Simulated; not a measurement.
# Li4VO4F at 2 levels of theory: results, times and hardware

The system is a crystal of composition Li4VO4F. A run at the r²SCAN level (20 atoms, 5×3×5 k mesh) needed 48 s, on 1 thread of an AMD EPYC 9R45 (Zen 5). Every run below took under a minute.

Cell: 20 atoms, space group P2_1, edges of 5.133, 9.412 and 5.549 Å, angles of 90°, 116.7° and 90°, 11.98 Å³ per atom. Single points with forces, stress, populations and field gradients, run with an electronic-structure code. Settings: a 5×3×5 k mesh; no spin polarisation. Each one ran with 1 thread of an AMD EPYC 9R45 (Zen 5).
- PBE (plane waves to 420 eV with PAW): 23 s; gap 3.67 eV, pressure −2.7 GPa, largest force 0.908 eV/Å
- r²SCAN (plane waves to 500 eV with PAW; also fields on a grid): 48 s; gap 4.02 eV, pressure −5.7 GPa, largest force 1.280 eV/Å

No cost ratio is given, since the runs differ in settings. The forces show that the atoms are well away from equilibrium.

The r²SCAN run was launched with `dft run input.yaml --threads 1 --pin off --max-ram 2560MiB --backend cpu --events-out ev --progress --plain --runs-dir out`.

Times are wall-clock times, each measured once on a shared host, where other jobs can slow it. The times of the program are those of a development build of December 2026. Gaps are read on the k mesh, which can miss the band edges. Results belong to these settings; their convergence is not shown here.
